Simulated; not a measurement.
# CH3BClLiSi: results and run times by method

CH3BClLiSi has 8 atoms, and is taken here as neutral and with spin multiplicity 1. A run at the r²SCAN-D4/def2-SVP level (88 basis functions) finished in 6.9 s, on 1 thread of an AMD EPYC (Zen 3).

Neighbour distances include: C–Cl 1.77 Å, Si–C 1.79 Å, Li–Cl 2.27 Å, Li–Si 2.59 Å. Single points, computed with an electronic-structure code. Each one ran with 1 thread of an AMD EPYC (Zen 3).
- r²SCAN-D4 (def2-SVP, 88 functions; no search from other starts): 6.9 s; energy −821.44559 hartree
- HF (STO-3G, 36 functions): 1.1 s; energy −810.96176 hartree

No ratio is drawn from the two times, since the runs differ in settings.

The r²SCAN-D4/def2-SVP run was launched with `dft run input.yaml --threads 1 --pin off --max-ram 2610MiB --events-out events.jsonl --progress --plain --runs-dir runs`.

Each time is the wall time of a single run on a shared host, where other jobs can slow it. The times of the program are those of a development build of December 2026. Unless noted, its times include a search for a lower state from other starts. Results belong to these settings; their convergence is not shown here.
